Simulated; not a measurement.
# B2HF at 11 levels of theory: results, times and hardware

B2HF has 4 atoms, and is taken here as neutral and with spin multiplicity 1. A run at the CCSD(T)/cc-pVDZ level (47 basis functions) took 3.2 s, on 1 thread of an Intel Xeon at 2.5 GHz. Every run below took under five minutes.

Neighbour distances: B–F 1.28 Å, B–B 1.52 Å, B–H 1.17 Å. Single points, run with an electronic-structure code. Settings: cc-pVDZ (47 functions). Each run used 1 thread of an Intel Xeon at 2.5 GHz.

| Method | Energy (hartree) | Correlation energy (hartree) | Wall time | Notes |
| --- | --- | --- | --- | --- |
| PBE | −149.88487 | – | 13 s | unrestricted |
| revPBE | −150.02012 | – | 9.0 s | unrestricted |
| r²SCAN | −149.99396 | – | 16 s | unrestricted |
| HF | −149.33048 | – | 3.3 s | unrestricted |
| B3LYP | −150.07299 | – | 9.0 s | unrestricted |
| PBE0 | −149.89692 | – | 12 s | unrestricted |
| ωB97M-V | −150.00712 | – | 18 s | unrestricted |
| B2PLYP | −149.93010 | – | 7.0 s | 3 frozen orbitals; unrestricted |
| RPA@PBE | −149.82598 | −0.51891 | 12 s | 3 frozen orbitals; unrestricted |
| MRCISD+Q(8,8) | −149.65422 | – | 2.3 min | frozen core |
| CCSD(T) | −149.65573 | −0.36186 | 3.2 s | 3 frozen orbitals; unrestricted; no search from other starts |

No ratio to PBE is drawn for the higher levels, because of different settings or searches for a lower state. ⟨S²⟩ of the unrestricted determinant reaches 1.01, against 0.00 for a pure spin state. A busy host probably lengthened the run of HF.

The CCSD(T) run was launched with `dft run in.yaml --threads 1 --pin off --events-out ev --progress --plain --max-ram 2393MiB`.

Times are wall-clock times, each measured once on a shared host, where other jobs can slow it. The program was a development build of December 2026, and later builds may differ in speed. Unless noted, its times include a search for a lower state from other starts. The results hold for the settings shown, and need not be converged.
